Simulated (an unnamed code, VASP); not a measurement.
# What PBE and HSE06 cost for KNbO3

The system is a crystal of composition KNbO3. A run at the HSE06 level (5 atoms, 4×4×4 k mesh) finished in 47 min in VASP, on one NVIDIA H100 GPU and 1 MPI rank on an AMD EPYC 7R13 (Zen 3).

Cell: 5 atoms, space group P4mm, edges of 3.996, 3.996 and 4.063 Å, angles of 90°, 12.98 Å³ per atom. Single points with forces and stress, run with VASP 6.6.1. Settings: plane waves to 520 eV with PAW (K_sv, Nb_sv, O); a 4×4×4 k mesh; no spin polarisation.
- PBE: 22 s with 1 MPI rank on an AMD EPYC 7R13 (Zen 3); gap 1.57 eV, pressure 3.2 GPa, largest force 0.109 eV/Å
- RPBE: 28 s with 1 MPI rank on an AMD EPYC 7R13 (Zen 3); gap 1.60 eV, pressure 7.3 GPa, largest force 0.075 eV/Å
- r²SCAN: 94 s with 1 MPI rank on an AMD EPYC 7R13 (Zen 3); gap 1.95 eV, pressure −0.7 GPa, largest force 0.032 eV/Å
- HSE06: 47 min on one NVIDIA H100 GPU and 1 MPI rank on an AMD EPYC 7R13 (Zen 3); gap 2.84 eV, pressure −3.0 GPa, largest force 0.418 eV/Å

No ratio to PBE is drawn for r²SCAN or HSE06, since the runs differ in hardware or settings. From PBE to HSE06 the gap goes from 1.57 to 2.84 eV. The times of r²SCAN and HSE06 include a first step with PBE, which took 24 s and 2.4 min. A busy host probably lengthened the runs of RPBE, r²SCAN and HSE06.

The starting cell is the same as above. Relaxations of cell and atoms, computed with the unnamed code. Settings: an 8×8×8 k mesh; no spin polarisation.
- PBE (plane waves to 420 eV with PAW; also fields on a grid): relaxed volume 13.47 Å³/atom, gap 1.60 eV
- r²SCAN (plane waves to 500 eV with PAW): relaxed volume 12.98 Å³/atom, gap 2.00 eV

Each step of the HSE06 run was launched with `mpirun -np 1 vasp_std > vasp.out`.

Each time is the wall time of a single run on a shared host, where other jobs can slow it. Other jobs may have used the GPU too. The unnamed code was a development build of December 2026. Gaps are read on the k mesh, which can miss the band edges. The results hold for the settings shown, and need not be converged.
